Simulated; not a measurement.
# What PBE and HSE06 cost for MgAl31O47

The system is a supercell of composition MgAl31O47. A run at the HSE06 level (79 atoms, 1×1×1 k mesh) took 24 s, on one NVIDIA H100 GPU and 4 threads of an AMD EPYC 7R13 (Zen 3), building on an earlier run. Every run below took under a minute.

Cell: 79 atoms, edges of 10.361 Å, angles of 55.3°, 8.87 Å³ per atom. Single points with forces, computed with an electronic-structure code. Settings: spin-polarised; total moment held. Hardware for each run: one NVIDIA H100 GPU and 4 threads of an AMD EPYC 7R13 (Zen 3).
- PBE (plane waves to 420 eV with PAW (an earlier set); 2×2×2 shifted mesh; started from an earlier run; also populations, field gradients and analysis of states): 17 s; gap 1.48 eV, largest force 0.096 eV/Å, net moment 1.00 μB
- r²SCAN (plane waves to 500 eV with PAW (an earlier set); 1×1×1 mesh): 3.6 s; gap 2.00 eV, largest force 0.155 eV/Å, net moment 1.00 μB
- HSE06 (plane waves to 420 eV with PAW (an earlier set); 1×1×1 mesh; started from an earlier run; also populations, field gradients and analysis of states): 24 s; gap 2.58 eV, largest force 0.263 eV/Å, net moment 1.00 μB

No ratio to PBE is drawn for r²SCAN or HSE06, since the runs differ in settings.

Each time is the wall time of a single run on a shared host, where other jobs can slow it. Other jobs may have used the GPU too. The times of the program are those of a development build of December 2026. With spin, its times can include a search for a lower state. Gaps lie between the cell's highest filled and lowest empty level on the k mesh. The 1×1×1 mesh is coarse, and a denser one would cost more. Results belong to these settings; their convergence is not shown here.
